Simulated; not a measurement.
# C4H6BNO at 3 levels of theory: results, times and hardware

C4H6BNO (SMILES Bc1c[nH]cc1O) has 13 atoms, and is taken here as neutral and with spin multiplicity 1. A run at the CCSD(T)/def2-SVP level (128 basis functions) took 23 s, on 2 threads of an Intel Xeon Platinum 8259CL (Cascade Lake). Every run below took under a minute.

Neighbour distances include: C–O 1.34 Å, C–N 1.34 to 1.39 Å, C–C 1.37 to 1.44 Å, B–C 1.50 Å. Single points, run with an electronic-structure code. Each run used 2 threads of an Intel Xeon Platinum 8259CL (Cascade Lake).

| Method | Basis | Energy (hartree) | Correlation energy (hartree) | Wall time | Notes |
| --- | --- | --- | --- | --- | --- |
| MP2 | def2-TZVPP (301 functions) | −310.22556 | −1.17307 | 12 s | 7 frozen orbitals |
| CCSD(T) | def2-SVP (128 functions) | −309.73554 | −1.03262 | 23 s | 7 frozen orbitals |

No cost ratio is given, since the runs differ in settings.

Another geometry was used too. Neighbour distances include: C–O 1.36 Å, C–N 1.34 to 1.37 Å, C–C 1.37 to 1.44 Å, B–C 1.52 Å. Single point, computed with an electronic-structure code. Settings: def2-SVP (128 functions); no search from other starts. r²SCAN-D4 took 2.5 s on 2 threads of an Intel Xeon Platinum 8259CL (Cascade Lake). Result: energy −310.43258 hartree, HOMO–LUMO gap 3.19 eV.

The CCSD(T)/def2-SVP run was launched with `dft run input.yaml --threads 2 --pin off --max-ram 5220MiB --events-out events.jsonl --progress --plain --runs-dir runs`.

Times are wall-clock times, each measured once on a host shared with other jobs, which makes it rough. The times of the program are those of a development build of December 2026. Unless noted, its times include a search for a lower state from other starts. The results hold for the settings shown, and need not be converged.
